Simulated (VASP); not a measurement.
# PmSb: results and run times by method

The system is a crystal of composition PmSb. A run at the r²SCAN level (2 atoms, 10×10×10 k mesh) needed 14 min in VASP, with 1 MPI rank on an AMD EPYC (Zen 5).

Cell: 2 atoms, space group Pm-3m, edges of 3.923 Å, angles of 90°, 30.18 Å³ per atom. Single points with populations, run with VASP 6.6.1. Settings: spin-polarised. Each run used 1 MPI rank on an AMD EPYC (Zen 5).
- PBE (plane waves to 600 eV with PAW (Pm, Sb); 6×6×6 mesh): 51 s; no gap, pressure −0.2 GPa, net moment 4.50 μB
- r²SCAN (plane waves to 800 eV with PAW (Pm, Sb); 10×10×10 mesh; also fields on a grid): 14 min; no gap, pressure −0.3 GPa, net moment 4.31 μB

No cost ratio is given, since the runs differ in settings. The time of r²SCAN includes a first step with PBE, which took 3.4 min.

Each step of the r²SCAN run was launched with `mpirun -np 1 vasp_std > vasp.out`.

Times are wall-clock times, each measured once on a host shared with other jobs, which makes it rough. Some runs may not have reached the lowest state. Results belong to these settings; their convergence is not shown here.
